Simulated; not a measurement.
# Timings for C4H4F4O: r²SCAN, CCSD(T) and more

C4H4F4O (SMILES CC(F)=COC(F)(F)F) has 13 atoms, and is taken here as neutral and with spin multiplicity 1. A run at the CCSD(T)/def2-SVP level (146 basis functions) needed 56 s, on 4 threads of an Arm Neoverse V1.

Neighbour distances: C–F 1.32 to 1.35 Å, C–O 1.35 to 1.38 Å, C–C 1.34 to 1.49 Å, C–H 1.09 to 1.10 Å. Single points, run with an electronic-structure code. Each one ran with 4 threads of an Arm Neoverse V1.

| Method | Basis | Energy (hartree) | Correlation energy (hartree) | Wall time | Notes |
| --- | --- | --- | --- | --- | --- |
| MP2 | def2-TZVPP (335 functions) | −628.53310 | −1.85856 | 9.6 s | 9 frozen orbitals |
| CCSD(T) | def2-SVP (146 functions) | −627.42857 | −1.51836 | 56 s | 9 frozen orbitals |

No ratio is drawn from the two times, since the runs differ in settings.

Another geometry was used too. Neighbour distances: C–F 1.32 to 1.35 Å, C–O 1.32 to 1.40 Å, C–C 1.33 to 1.49 Å, C–H 1.08 to 1.09 Å. Single point, computed with an electronic-structure code. Settings: def2-SVP (146 functions); no search from other starts. r²SCAN-D4 took 1.9 s on 4 threads of an Arm Neoverse V1. Result: energy −628.64290 hartree.

The CCSD(T)/def2-SVP run was launched with `dft run input.yaml --threads 4 --pin off --max-ram 7830MiB --events-out events.jsonl --progress --plain --runs-dir runs`.

Times are wall-clock times, each measured once on a host shared with other jobs, which makes it rough. The times of the program are those of a development build of December 2026. Unless noted, its times include a search for a lower state from other starts. The results hold for the settings shown, and need not be converged.
